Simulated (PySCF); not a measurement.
# How long does B3LYP take for C3H12Ge2Si?

C3H12Ge2Si (SMILES [GeH3][GeH2][SiH2]C1CC1) has 18 atoms, and is taken here as neutral and with spin multiplicity 1. An NMR calculation at the B3LYP/pcSseg-1 level (217 basis functions) took 68 s in PySCF, on 1 thread of an Arm Neoverse N1. Every run below took under five minutes.

Neighbour distances include: Ge–Ge 2.42 Å, Ge–Si 2.39 Å, Si–C 1.87 Å, C–C 1.49 to 1.51 Å. NMR calculations, run with PySCF 2.14.0 (with in-house routines). Settings: pcSseg-1 (217 functions); density fitting. Hardware for each run: 1 thread of an Arm Neoverse N1.
- B3LYP: 68 s; mean C shielding 178.9 ppm, mean H shielding 29.06 ppm, HOMO–LUMO gap 7.41 eV
- PBE0 (continuum solvent, chloroform): 71 s; mean C shielding 184.7 ppm, mean H shielding 28.89 ppm, HOMO–LUMO gap 7.81 eV

No ratio is drawn from the two times, since the runs differ in settings.

Each time is the wall time of a single run on a host shared with other jobs, which makes it rough. The results hold for the settings shown, and need not be converged.
